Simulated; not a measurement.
# Si23O49 at 2 levels of theory: results, times and hardware

The system is a supercell of composition Si23O49 with a charge of +1 per cell. A run at the HSE06 level (72 atoms, 1×1×1 shifted k mesh) took 48 s, on one NVIDIA GB300 GPU and 8 threads of an Arm Neoverse V2. Every run below took under a minute.

Cell: 72 atoms, edges of 9.902, 9.902 and 10.886 Å, angles of 90°, 90° and 120°, 12.84 Å³ per atom. Single point with forces, populations and analysis of states, computed with an electronic-structure code. Settings: plane waves to 420 eV with PAW; a 1×1×1 shifted k mesh; spin-polarised; symmetry off. HSE06 took 48 s on one NVIDIA GB300 GPU and 8 threads of an Arm Neoverse V2. Result: gap 1.76 eV, largest force 2.461 eV/Å, net moment 1.00 μB.

The forces show that the atoms are well away from equilibrium.

Starting cell: 72 atoms, edges of 9.902, 9.902 and 10.886 Å, angles of 90°, 90° and 120°, 12.84 Å³ per atom. Its atoms' positions may differ from those above. Relaxation of the atoms, computed with an electronic-structure code. Further output: populations. Settings: plane waves to 420 eV with PAW; a 1×1×1 shifted k mesh; spin-polarised; symmetry off. PBEsol took 28 s on one NVIDIA GB300 GPU and 8 threads of an Arm Neoverse V2. Result: gap 0.26 eV, net moment 1.00 μB.

The HSE06 run was launched with `dft run in.yaml --threads 8 --pin off --max-ram 118750MiB --runs-dir r --events-out ev --progress --plain --backend cuda --devices 0,`.

Times are wall-clock times, each measured once on a host shared with other jobs, which makes it rough. Other jobs may have used the GPU too. The program was a development build of December 2026, and later builds may differ in speed. With spin, its times can include a search for a lower state. Gaps lie between the cell's highest filled and lowest empty level on the k mesh. The 1×1×1 mesh is coarse, and a denser one would cost more. Some runs may not have reached the lowest state. Results belong to these settings; their convergence is not shown here.
